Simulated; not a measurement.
# How long does B3LYP take for AlSiH7O3?

AlSiH7O3 has 12 atoms, and is taken here as neutral and with spin multiplicity 1. A geometry optimisation at the B3LYP-D4/def2-SVP level (113 basis functions) finished in 39 s, on 4 threads of an Intel Xeon 6975P-C (Granite Rapids). Every run below took under a minute.

Neighbour distances at the start: Al–Si 2.35 Å, Al–O 1.70 to 1.71 Å, Si–H 1.50 to 1.51 Å, O–H 0.96 to 0.99 Å. No bond of normal length joins AlSiH5O2 and H2O, which come within 2.19 Å. Geometry optimisation, computed with an electronic-structure code. Settings: def2-SVP (113 functions). B3LYP-D4 took 39 s on 4 threads of an Intel Xeon 6975P-C (Granite Rapids). Result: energy −761.64854 hartree, dipole 3.93 D.

Neighbour distances at the start: Al–Si 2.35 Å, Al–O 1.70 Å, Si–H 1.50 Å, O–H 0.96 to 0.97 Å. No bond of normal length joins AlSiH5O2 and H2O, which come within 2.21 Å. Geometry optimisation, run with an electronic-structure code. Settings: def2-SVP (113 functions). PBE0 took 49 s on 2 threads of an Arm Neoverse V2. Result: energy −761.11102 hartree, dipole 4.03 D.

The B3LYP-D4 run was launched with `dft run input.yaml --threads 4 --pin off --max-ram 5120MiB --backend cpu --events-out ev --progress --plain --runs-dir out`.

Each time is the wall time of a single run on a host shared with other jobs, which makes it rough. The program was a development build of December 2026, and later builds may differ in speed. Unless noted, its times include a search for a lower state from other starts. The results hold for the settings shown, and need not be converged.
